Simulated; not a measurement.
# B7P7H20: results and run times by method

B7P7H20 has 34 atoms, and is taken here as neutral and with spin multiplicity 3, which need not be its ground state. A run at the PBE0-D4/def2-TZVP level (596 basis functions) finished in 17 s, on one NVIDIA H100 GPU and 2 threads of an AMD EPYC 7R13 (Zen 3).

Neighbour distances: B–P 1.94 to 1.97 Å, P–H 1.43 Å, B–H 1.22 to 1.23 Å. Single points, run with an electronic-structure code. Settings: def2-TZVP (596 functions); unrestricted; no search from other starts; density fitting. Hardware for each run: one NVIDIA H100 GPU and 2 threads of an AMD EPYC 7R13 (Zen 3).
- PBE-D4 (started from an earlier run): 11 s; energy −2574.27091 hartree
- PBE0-D4: 17 s; energy −2574.52174 hartree

No ratio is drawn from the two times, since the runs differ in settings.

The PBE0-D4 run was launched with `dft run in.yaml --threads 2 --pin off --events-out ev --progress --plain --max-ram 32768MiB --backend cuda --devices 0, --max-vram 18GiB`.

Times are wall-clock times, each measured once on a host shared with other jobs, which makes it rough. Other jobs may have used the GPU too. The program was a development build of December 2026, and later builds may differ in speed. The results hold for the settings shown, and need not be converged.
